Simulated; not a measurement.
N2H2Te: results and run times by method

N2H2Te (SMILES N#N.[TeH2]) has 5 atoms, and is taken here as neutral and with spin multiplicity 1. A run at the CCSD(T)/def2-TZVPPD level (167 basis functions) needed 43 s, on 2 threads of an Intel Xeon Platinum 8375C (Ice Lake). Every run below took under a minute.

Neighbour distances: N–N 1.09 Å, Te–H 1.65 to 1.66 Å. No bond of normal length joins N2 and H2Te, which come within 3.38 Å. Single points, run with an electronic-structure code. Settings: core potential. Each run used 2 threads of an Intel Xeon Platinum 8375C (Ice Lake).

Method     Basis                        Energy (hartree)  Correlation energy (hartree)  HOMO–LUMO gap (eV)  Wall time  Notes
BLYP-D4    def2-TZVPPD (167 functions)  −378.72263        –                             –                   2.0 s
PBE-D4     def2-TZVPPD (167 functions)  −378.65457        –                             –                   2.4 s
B97M-V     def2-TZVPPD (167 functions)  −378.75816        –                             –                   6.5 s
r²SCAN-D4  def2-TZVPPD (167 functions)  −378.82764        –                             –                   2.9 s
HSE06-D4   def2-TZVPPD (167 functions)  −378.66135        –                             –                   3.4 s
PBE0-D4    def2-TZVPPD (167 functions)  −378.66879        –                             5.69                2.5 s
ωB97M-V    def2-TZVPPD (167 functions)  −378.72701        –                             –                   8.0 s
B2PLYP     def2-TZVPPD (167 functions)  −378.53678        –                             –                   5.0 s      6 frozen orbitals
MP2        def2-QZVPPD (283 functions)  −378.18588        −1.03654                      –                   11 s       6 frozen orbitals
CCSD(T)    def2-TZVPPD (167 functions)  −378.01310        −0.86981                      –                   43 s       6 frozen orbitals

On like hardware and at like settings, ωB97M-V/def2-TZVPPD took about 3.3 times as long as PBE-D4/def2-TZVPPD, B2PLYP/def2-TZVPPD about 2.1 times and CCSD(T)/def2-TZVPPD about 18 times. No ratio to PBE-D4/def2-TZVPPD is drawn for MP2/def2-QZVPPD, since the runs differ in settings.

The CCSD(T)/def2-TZVPPD run was launched with:
    dft run in.yaml --threads 2 --pin off --events-out ev --progress --plain --max-ram 5222MiB

Each time is the wall time of a single run on a host shared with other jobs, which makes it rough. The program was a development build of December 2026, and later builds may differ in speed. Unless noted, its times include a search for a lower state from other starts. The results hold for the settings shown, and need not be converged.
